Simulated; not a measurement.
# How long does CCSD(T) take for C5H8ClFSi?

C5H8ClFSi (SMILES F[SiH2]C1(Cl)CC=CC1) has 16 atoms, and is taken here as neutral and with spin multiplicity 1. A run at the CCSD(T)/def2-SVP level (160 basis functions) finished in 38 s, on 4 threads of an Arm Neoverse V2. Every run below took under a minute.

Neighbour distances include: C–Cl 1.82 Å, Si–F 1.64 Å, Si–C 1.90 Å, C–C 1.35 to 1.55 Å. Single points, run with an electronic-structure code. Each run used 4 threads of an Arm Neoverse V2.
- MP2 (def2-TZVPP, 382 functions; 16 frozen orbitals): 13 s; energy −1043.43147 hartree, correlation energy −1.38465 hartree
- CCSD(T) (def2-SVP, 160 functions; 16 frozen orbitals): 38 s; energy −1042.64833 hartree, correlation energy −1.20442 hartree

No cost ratio is given, since the runs differ in settings.

Another geometry was used too. Neighbour distances include: C–Cl 1.80 Å, Si–F 1.61 Å, Si–C 1.91 Å, C–C 1.32 to 1.54 Å. Single point, computed with an electronic-structure code. Settings: def2-SVP (160 functions); no search from other starts. r²SCAN-D4 took 2.3 s on 4 threads of an Arm Neoverse V2. Result: energy −1044.24601 hartree.

The CCSD(T)/def2-SVP run was launched with `dft run input.yaml --threads 4 --pin off --max-ram 7830MiB --events-out events.jsonl --progress --plain --runs-dir runs`.

Times are wall-clock times, each measured once on a shared host, where other jobs can slow it. The times of the program are those of a development build of December 2026. Unless noted, its times include a search for a lower state from other starts. Results belong to these settings; their convergence is not shown here.
